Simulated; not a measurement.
# CH7SbSn at 2 levels of theory: results, times and hardware

CH7SbSn has 10 atoms, and is taken here as neutral and with spin multiplicity 1. A run at the r²SCAN-D4/def2-SVP level (101 basis functions) finished in 2.2 s, on 2 threads of an Intel Xeon at 2.7 GHz. Every run below took under ten seconds.

Neighbour distances include: Sn–Sb 3.09 Å, C–Sb 2.06 Å, Sn–C 2.34 Å, Sb–H 1.71 Å. No bond of normal length joins CH5SbSn, H and H, which come within 0.80 Å. Single points, computed with an electronic-structure code. Each run used 2 threads of an Intel Xeon at 2.7 GHz.
- r²SCAN-D4 (def2-SVP, 101 functions; no search from other starts; core potential): 2.2 s; energy −496.88409 hartree
- HF (STO-3G, 66 functions): 1.4 s; energy −12255.98472 hartree

No cost ratio is given, since the runs differ in settings.

The r²SCAN-D4/def2-SVP run was launched with `dft run input.yaml --threads 2 --pin off --max-ram 4350MiB --events-out events.jsonl --progress --plain --runs-dir runs`.

Each time is the wall time of a single run on a host shared with other jobs, which makes it rough. The program was a development build of December 2026, and later builds may differ in speed. Unless noted, its times include a search for a lower state from other starts. Results belong to these settings; their convergence is not shown here.
